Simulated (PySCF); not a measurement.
# Timings for C8H10: BLYP, PBE0 and more

C8H10 (SMILES C#CC(=CC)C(=C)C) has 18 atoms, and is taken here as neutral and with spin multiplicity 1. An NMR calculation at the PBE0/pcSseg-1 level (186 basis functions) finished in 33 s in PySCF, on 1 thread of an Arm Neoverse V1. Every run below took under a minute.

Neighbour distances: C–C 1.20 to 1.50 Å, C–H 1.05 to 1.09 Å. NMR calculations, computed with PySCF 2.14.0 (with in-house routines). Settings: density fitting. Hardware for each run: 1 thread of an Arm Neoverse V1.

| Method | Basis | Mean C shielding (ppm) | Mean H shielding (ppm) | HOMO–LUMO gap (eV) | Wall time | Notes |
| --- | --- | --- | --- | --- | --- | --- |
| BLYP | 6-311G** (204 functions) | 88.5 | 28.93 | 3.65 | 52 s |  |
| KT2 | STO-3G (50 functions) | 159.1 | 29.96 | 4.32 | 7.3 s | continuum solvent, chloroform |
| PBE0 | pcSseg-1 (186 functions) | 91.1 | 28.35 | 5.51 | 33 s | also field gradients and fields on a grid |

No ratio to BLYP/6-311G** is drawn for PBE0/pcSseg-1, since the runs differ in settings.

Each time is the wall time of a single run on a host shared with other jobs, which makes it rough. Results belong to these settings; their convergence is not shown here.
